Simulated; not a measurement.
# C4H2Br2F2: results and run times by method

C4H2Br2F2 (SMILES FC(F)(Br)C1=C(Br)C1) has 10 atoms, and is taken here as neutral and with spin multiplicity 1. A run at the CCSD(T)/def2-SVP level (158 basis functions) took 2.2 min, on 4 threads of an Arm Neoverse N1. Every run below took under five minutes.

Neighbour distances: C–Br 1.84 to 1.99 Å, C–F 1.34 Å, C–C 1.30 to 1.52 Å, C–H 1.10 Å. Single points, computed with an electronic-structure code. Each one ran with 4 threads of an Arm Neoverse N1.

| Method | Basis | Energy (hartree) | Correlation energy (hartree) | Wall time | Notes |
| --- | --- | --- | --- | --- | --- |
| MP2 | def2-TZVPP (310 functions) | −5498.05210 | −1.67900 | 30 s | 24 frozen orbitals |
| CCSD(T) | def2-SVP (158 functions) | −5496.73710 | −1.41804 | 2.2 min | 24 frozen orbitals |

No cost ratio is given, since the runs differ in settings.

Another geometry was used too. Neighbour distances: C–Br 1.83 to 2.01 Å, C–F 1.34 Å, C–C 1.31 to 1.52 Å, C–H 1.08 Å. Single point, computed with an electronic-structure code. Settings: def2-SVP (158 functions); no search from other starts. r²SCAN-D4 took 4.2 s on 4 threads of an Arm Neoverse N1. Result: energy −5500.45156 hartree.

The CCSD(T)/def2-SVP run was launched with `dft run input.yaml --threads 4 --pin off --max-ram 7830MiB --events-out events.jsonl --progress --plain --runs-dir runs`.

Times are wall-clock times, each measured once on a host shared with other jobs, which makes it rough. The times of the program are those of a development build of December 2026. Unless noted, its times include a search for a lower state from other starts. The results hold for the settings shown, and need not be converged.
